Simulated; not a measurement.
# The cost of calculations on CH12Si4

CH12Si4 (SMILES C[SiH2][SiH]([SiH3])[SiH3]) has 17 atoms, and is taken here as neutral and with spin multiplicity 3, which need not be its ground state. A run at the PBE0/def2-SVPD level (212 basis functions) needed 5.0 min, on 2 threads of an Intel Xeon at 2.5 GHz (Skylake/Cascade Lake). Every run below took under ten minutes.

Neighbour distances: Si–Si 2.35 Å, Si–C 1.89 Å, Si–H 1.49 to 1.50 Å, C–H 1.10 Å. Single point, run with an electronic-structure code. Settings: def2-SVPD (212 functions); unrestricted. PBE0 took 5.0 min on 2 threads of an Intel Xeon at 2.5 GHz (Skylake/Cascade Lake). Result: energy −1202.15383 hartree.

Another geometry was used too. Neighbour distances: Si–Si 2.32 to 2.33 Å, Si–C 1.90 Å, Si–H 1.46 to 1.49 Å, C–H 1.09 Å. Single point, computed with an electronic-structure code. Settings: def2-SVP (146 functions); unrestricted; no search from other starts. r²SCAN-D4 took 31 s on 2 threads of an Intel Xeon at 2.5 GHz (Skylake/Cascade Lake). Result: energy −1202.54870 hartree.

The PBE0/def2-SVPD run was launched with `dft run input.yaml --threads 2 --pin off --max-ram 5220MiB --events-out events.jsonl --progress --plain --runs-dir runs`.

Times are wall-clock times, each measured once on a shared host, where other jobs can slow it. The times of the program are those of a development build of December 2026. Unless noted, its times include a search for a lower state from other starts. Results belong to these settings; their convergence is not shown here.
